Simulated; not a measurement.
# How long does HSE06 take for W18CS35?

The system is a supercell of composition W18CS35. A run at the HSE06 level (54 atoms, 1×1×1 shifted k mesh) took 13 s, on one NVIDIA H100 GPU and 2 threads of an AMD EPYC 7R13 (Zen 3), building on an earlier run. Every run below took under a minute.

Cell: 54 atoms, edges of 9.381, 9.381 and 12.165 Å, angles of 90°, 90° and 120°, 17.17 Å³ per atom. Single points with forces, run with an electronic-structure code. Settings: a 1×1×1 shifted k mesh; no spin polarisation. Each run used one NVIDIA H100 GPU and 2 threads of an AMD EPYC 7R13 (Zen 3).

| Method | Basis | Gap (eV) | Largest force (eV/Å) | Wall time | Notes |
| --- | --- | --- | --- | --- | --- |
| LDA | PAW (an earlier set), 420 eV | 0.84 | 0.502 | 5.2 s |  |
| PBE | PAW (an earlier set), 550 eV | 0.86 | 0.009 | 2.1 s |  |
| r²SCAN | PAW (an earlier set), 500 eV | 0.94 | 0.297 | 2.9 s |  |
| HSE06 | PAW (an earlier set), 420 eV | – | 0.574 | 13 s | started from an earlier run; also populations and analysis of states |

No ratio to PBE is drawn for r²SCAN or HSE06, since the runs differ in settings. At one k point in this cell, the results of HSE06 may be off.

Each time is the wall time of a single run on a shared host, where other jobs can slow it. Other jobs may have used the GPU too. The program was a development build of December 2026, and later builds may differ in speed. Gaps lie between the cell's highest filled and lowest empty level on the k mesh. The 1×1×1 mesh is coarse, and a denser one would cost more. Results belong to these settings; their convergence is not shown here.
